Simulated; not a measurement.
SiPH6Cl: results and run times by method

SiPH6Cl has 9 atoms, and is taken here as neutral and with spin multiplicity 1. A geometry optimisation at the PBE0-D4/def2-SVP level (84 basis functions) needed 15 s, on 2 threads of an Arm Neoverse V1.

Neighbour distances at the start: Si–P 2.21 Å, Cl–H 1.33 Å, P–H 1.43 Å, Si–H 1.49 to 1.50 Å. No bond of normal length joins SiPH5 and HCl, which come within 2.62 Å. Geometry optimisation, computed with an electronic-structure code. Settings: def2-SVP (84 functions). PBE0-D4 took 15 s on 2 threads of an Arm Neoverse V1. Result: energy −1093.89682 hartree, dipole 2.49 D.

Neighbour distances at the start: Si–P 2.22 Å, Cl–H 1.32 Å, P–H 1.41 Å, Si–H 1.48 to 1.49 Å. No bond of normal length joins SiPH5 and HCl, which come within 2.62 Å. Geometry optimisation, run with an electronic-structure code. Settings: def2-SVP (84 functions). HF took 19 s on 1 thread of an Arm Neoverse V2. Result: energy −1092.31735 hartree, dipole 2.41 D.

The PBE0-D4 run was launched with:
    dft run input.yaml --threads 2 --pin off --max-ram 3072MiB --backend cpu --events-out ev --progress --plain --runs-dir out

Times are wall-clock times, each measured once on a host shared with other jobs, which makes it rough. The times of the program are those of a development build of December 2026. Unless noted, its times include a search for a lower state from other starts. The results hold for the settings shown, and need not be converged.
